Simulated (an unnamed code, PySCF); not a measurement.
# Timings for Si2NH3Cl2F2: PBE0 and more

Si2NH3Cl2F2 (SMILES F[Si](F)(Cl)N[SiH2]Cl) has 10 atoms, and is taken here as neutral and with spin multiplicity 1. A run at the PBE0/aug-cc-pVDZ level (204 basis functions) needed 12 min in PySCF, on 1 thread of an Intel Xeon at 2.5 GHz (Skylake/Cascade Lake).

Neighbour distances include: Si–Cl 2.02 to 2.05 Å, Si–F 1.58 Å, Si–N 1.69 to 1.73 Å, Si–H 1.47 to 1.48 Å. Single points with forces, run with PySCF 2.14.0. Hardware for each run: 1 thread of an Intel Xeon at 2.5 GHz (Skylake/Cascade Lake).
- HF (def2-SVP, 129 functions): 46 s; energy −1751.56736 hartree, HOMO–LUMO gap 16.14 eV, dipole 2.40 D
- B3LYP (6-31G*, 127 functions; Cartesian functions): 3.0 min; energy −1755.90606 hartree, HOMO–LUMO gap 8.56 eV, dipole 2.34 D
- PBE0 (def2-SVP, 129 functions): 2.4 min; energy −1754.44756 hartree, HOMO–LUMO gap 9.26 eV, dipole 2.17 D
- PBE0 (aug-cc-pVDZ, 204 functions): 12 min; energy −1755.15345 hartree, HOMO–LUMO gap 8.31 eV, dipole 2.11 D

On like hardware and at like settings, PBE0/def2-SVP took about 3.2 times as long as HF/def2-SVP. No ratio to HF/def2-SVP is drawn for B3LYP/6-31G* or PBE0/aug-cc-pVDZ, since the runs differ in settings.

Another geometry was used too. Neighbour distances include: Si–Cl 1.97 to 2.00 Å, Si–F 1.60 Å, Si–N 1.70 to 1.74 Å, Si–H 1.46 Å. Single point, run with the unnamed code. Settings: def2-SVP (129 functions); no search from other starts. r²SCAN-D4 result: energy −1755.02316 hartree.

The PBE0/aug-cc-pVDZ run was launched with `OMP_NUM_THREADS=1 python job.py`.

Times are wall-clock times, each measured once on a host shared with other jobs, which makes it rough. The results hold for the settings shown, and need not be converged.
